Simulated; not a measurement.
# How long does r²SCAN take for AlSiH3O?

AlSiH3O (SMILES [O]1[AlH2-][SiH+]1) has 6 atoms, and is taken here as neutral and with spin multiplicity 1. A run at the r²SCAN-D4/def2-SVP level (65 basis functions) took 1.1 s, on 2 threads of an Arm Neoverse V1. Every run below took under ten seconds.

Neighbour distances include: Al–Si 2.47 Å, Si–O 1.63 Å, Al–O 1.75 Å, Si–H 1.49 Å. Single points, computed with an electronic-structure code. Each run used 2 threads of an Arm Neoverse V1.

| Method | Basis | Energy (hartree) | Wall time | Notes |
| --- | --- | --- | --- | --- |
| r²SCAN-D4 | def2-SVP (65 functions) | −608.62956 | 1.1 s | no search from other starts |
| HF | STO-3G (26 functions) | −600.18115 | 0.08 s |  |

No ratio is drawn from the two times, since the runs differ in settings.

The r²SCAN-D4/def2-SVP run was launched with `dft run input.yaml --threads 2 --pin off --max-ram 4350MiB --events-out events.jsonl --progress --plain --runs-dir runs`.

Each time is the wall time of a single run on a host shared with other jobs, which makes it rough. The program was a development build of December 2026, and later builds may differ in speed. Unless noted, its times include a search for a lower state from other starts. The results hold for the settings shown, and need not be converged.
